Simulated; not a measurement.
# How long does LC-ωPBE take for CH5ClOSn?

CH5ClOSn (SMILES [CH3][SnH]([OH])[Cl]) has 9 atoms, and is taken here as neutral and with spin multiplicity 3, which need not be its ground state. A run at the LC-ωPBE/def2-TZVPP level (224 basis functions) finished in 12 s, on 4 threads of an Arm Neoverse V1.

Neighbour distances include: Sn–Cl 2.34 Å, Sn–O 1.96 Å, Sn–C 2.11 Å, Sn–H 1.71 Å. Single point, computed with an electronic-structure code. Settings: def2-TZVP (179 functions); restricted open-shell; core potential. ωB97 took 55 s on 4 threads of an Arm Neoverse V1. Result: energy −790.73503 hartree.

Another geometry was used too. Neighbour distances include: Sn–Cl 2.20 Å, Sn–O 1.85 Å, Sn–C 2.19 Å, Sn–H 1.84 Å. The geometry need not be a minimum. Single point with forces, computed with an electronic-structure code. Settings: def2-TZVPP (224 functions); unrestricted; core potential. LC-ωPBE took 12 s on 4 threads of an Arm Neoverse V1. Result: energy −790.53636 hartree, dipole 2.07 D.

The LC-ωPBE/def2-TZVPP run was launched with `dft run in.yaml --threads 4 --pin off --events-out ev --progress --plain --max-ram 10444MiB`.

Each time is the wall time of a single run on a shared host, where other jobs can slow it. The program was a development build of December 2026, and later builds may differ in speed. Unless noted, its times include a search for a lower state from other starts. Results belong to these settings; their convergence is not shown here.
